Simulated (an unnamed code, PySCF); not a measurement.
# Timings for C4H11P: B97-D, PBE0 and more

C4H11P (SMILES CCCCP) has 16 atoms, and is taken here as neutral and with spin multiplicity 1. An NMR calculation at the PBE0/pcSseg-1 level (147 basis functions) needed 20 s in PySCF, on 1 thread of an Intel Xeon Platinum 8259CL (Cascade Lake).

Neighbour distances: C–P 1.86 Å, C–C 1.52 to 1.53 Å, P–H 1.39 to 1.40 Å, C–H 1.09 Å. NMR calculations with field gradients, computed with PySCF 2.14.0 (with in-house routines). Settings: pcSseg-1 (147 functions); density fitting. Each run used 1 thread of an Intel Xeon Platinum 8259CL (Cascade Lake).

| Method | Mean C shielding (ppm) | Mean H shielding (ppm) | HOMO–LUMO gap (eV) | Wall time |
| --- | --- | --- | --- | --- |
| B97-D | 150.5 | 30.31 | 5.95 | 29 s |
| PBE0 | 157.8 | 30.24 | 7.89 | 20 s |

No ratio is drawn from the two times, since the runs differ in settings.

Neighbour distances: C–P 1.86 Å, C–C 1.52 to 1.53 Å, P–H 1.39 to 1.40 Å, C–H 1.09 Å. Single point, computed with the unnamed code. Settings: def2-SVP (129 functions); no search from other starts. r²SCAN-D4 result: energy −500.04087 hartree.

The r²SCAN-D4/def2-SVP run was launched with `dft run input.yaml --threads 2 --pin off --max-ram 4350MiB --events-out events.jsonl --progress --plain --runs-dir runs`.

Each time is the wall time of a single run on a shared host, where other jobs can slow it. The results hold for the settings shown, and need not be converged.
